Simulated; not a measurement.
The cost of calculations on Ge2S4

Ge2S4 has 6 atoms, and is taken here as neutral and with spin multiplicity 3, which need not be its ground state. A run at the PBE0-D4/def2-TZVPD level (292 basis functions) needed 32 s, on 4 threads of an Arm Neoverse V1. Every run below took under a minute.

Neighbour distances: Ge–S 2.27 to 2.41 Å, S–S 2.02 Å. Single points, computed with an electronic-structure code. Settings: def2-TZVPD (292 functions); unrestricted; no search from other starts. Each run used 4 threads of an Arm Neoverse V1.

Method      Energy (hartree)  Wall time  Notes
PBE-D4      −5745.65460       13 s       started from an earlier run
PBE0-D4     −5745.85475       32 s
r²SCANh-D4  −5746.77404       41 s       started from an earlier run

No ratio to PBE-D4 is drawn for PBE0-D4 or r²SCANh-D4, because of different settings or a start from an earlier run.

The PBE0-D4 run was launched with:
    dft run in.yaml --threads 4 --pin off --events-out ev --progress --plain --max-ram 4787MiB

Times are wall-clock times, each measured once on a shared host, where other jobs can slow it. The times of the program are those of a development build of December 2026. Results belong to these settings; their convergence is not shown here.
